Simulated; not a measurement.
# The cost of calculations on Al4As4

Al4As4 has 8 atoms, and is taken here as neutral and with spin multiplicity 1. A run at the MP2/def2-SVP level (200 basis functions) finished in 11 s, on 4 threads of an Arm Neoverse V2, building on an earlier run.

Neighbour distances: As–As 2.68 Å, Al–As 2.34 to 2.86 Å, Al–Al 2.65 to 2.96 Å. Single points, run with an electronic-structure code. Settings: no search from other starts; started from an earlier run. Each one ran with 4 threads of an Arm Neoverse V2.

| Method | Basis | Energy (hartree) | Correlation energy (hartree) | HOMO–LUMO gap (eV) | Dipole (D) | Wall time | Notes |
| --- | --- | --- | --- | --- | --- | --- | --- |
| PBE-D4 | def2-TZVP (340 functions) | −9911.61207 | – | 0.83 | 1.21 | 13 s | also forces |
| r²SCAN-D4 | def2-TZVP (340 functions) | −9913.31397 | – | 0.96 | – | 24 s |  |
| PBE0-D4 | def2-TZVP (340 functions) | −9911.93624 | – | 2.13 | – | 28 s |  |
| MP2 | def2-SVP (200 functions) | −9904.33161 | −1.17062 | – | – | 11 s | 56 frozen orbitals |

No ratio to PBE-D4/def2-TZVP is drawn for r²SCAN-D4/def2-TZVP, PBE0-D4/def2-TZVP or MP2/def2-SVP, since the runs differ in settings.

The MP2/def2-SVP run was launched with `dft run in.yaml --threads 4 --pin off --events-out ev --progress --plain --max-ram 4787MiB`.

Times are wall-clock times, each measured once on a host shared with other jobs, which makes it rough. The times of the program are those of a development build of December 2026. Results belong to these settings; their convergence is not shown here.
